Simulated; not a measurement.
# What HF and r²SCAN cost for AlGeSbH3F

AlGeSbH3F has 7 atoms, and is taken here as neutral and with spin multiplicity 1. A run at the r²SCAN-D4/def2-SVP level (105 basis functions) took 1.7 s, on 2 threads of an Intel Xeon Platinum 8375C (Ice Lake). Every run below took under ten seconds.

Neighbour distances include: Ge–Sb 2.52 Å, Al–Ge 2.65 Å, Al–F 1.67 Å, Ge–H 1.60 Å. Single points, run with an electronic-structure code. Hardware for each run: 2 threads of an Intel Xeon Platinum 8375C (Ice Lake).
- r²SCAN-D4 (def2-SVP, 105 functions; no search from other starts; core potential): 1.7 s; energy −2660.94729 hartree, HOMO–LUMO gap 1.14 eV
- HF (STO-3G, 62 functions): 0.85 s; energy −8641.85724 hartree

No ratio is drawn from the two times, since the runs differ in settings.

The r²SCAN-D4/def2-SVP run was launched with `dft run input.yaml --threads 2 --pin off --max-ram 4350MiB --events-out events.jsonl --progress --plain --runs-dir runs`.

Each time is the wall time of a single run on a shared host, where other jobs can slow it. The program was a development build of December 2026, and later builds may differ in speed. Unless noted, its times include a search for a lower state from other starts. The results hold for the settings shown, and need not be converged.
